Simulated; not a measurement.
# The cost of calculations on SrTiO3

The system is a crystal of composition SrTiO3. A run at the HSE06 level (10 atoms, 4×4×4 k mesh) needed 88 s, on 4 threads of an Arm Neoverse V2. Every run below took under five minutes.

Cell: 10 atoms, space group I4/mcm, edges of 5.526 Å, angles of 120.1°, 120.1° and 89.8°, 11.92 Å³ per atom. Single points with forces, stress and bands on a path, run with an electronic-structure code. Settings: no spin polarisation.

| Method | Basis | k mesh | Gap (eV) | Pressure (GPa) | Largest force (eV/Å) | Wall time | Hardware | Notes |
| --- | --- | --- | --- | --- | --- | --- | --- | --- |
| PBE | PAW, 420 eV | 6×6×6 | 1.94 | 4.0 | 0.028 | 5.0 s | 4 threads, Arm Neoverse V2 |  |
| r²SCAN | PAW, 500 eV | 6×6×6 | 2.31 | 0.0 | 0.001 | 6.7 s | 4 threads, Arm Neoverse V2 | also fields on a grid |
| HSE06 | PAW, 420 eV | 4×4×4 | 3.39 | −1.8 | 0.018 | 88 s | 4 threads, Arm Neoverse V2 |  |
| PBE0 | PAW, 420 eV | 4×4×4 | 4.13 | −1.9 | 0.019 | 90 s | 4 threads, Arm Neoverse V2 |  |
| PBE0 | PAW, 420 eV | 4×4×4 | 4.13 | −1.9 | 0.019 | 92 s | 1 × NVIDIA H100 + 2 threads, AMD EPYC 7R13 (Zen 3) |  |

No ratio to PBE is drawn for the higher levels, since the runs differ in hardware or settings.

Starting cell: 10 atoms, space group I4/mcm, edges of 5.535 Å, angles of 120.2°, 120.2° and 89.7°, 11.96 Å³ per atom. Relaxations of cell and atoms, computed with an electronic-structure code. Further output: fields on a grid. Settings: an 8×8×8 k mesh; no spin polarisation.

| Method | Basis | Relaxed volume (Å³/atom) | Gap (eV) | Wall time | Hardware |
| --- | --- | --- | --- | --- | --- |
| PBEsol | PAW (an earlier set), 420 eV | 11.76 | 1.97 | 46 s | 4 threads, AMD EPYC 7R43 (Zen 3) |
| r²SCAN | PAW (an earlier set), 500 eV | 11.92 | 2.31 | 32 s | 4 threads, Intel Xeon 6975P-C (Granite Rapids) |

No cost ratio is given, since the runs differ in hardware and settings.

The HSE06 run was launched with `dft run input.yaml --threads 4 --pin off --max-ram 6451MiB --backend cpu --events-out ev --progress --plain --runs-dir out`.

Times are wall-clock times, each measured once on a shared host, where other jobs can slow it. Other jobs may have used the GPU too. The times of the program are those of a development build of December 2026. Gaps are read on the k mesh, which can miss the band edges. The results hold for the settings shown, and need not be converged.
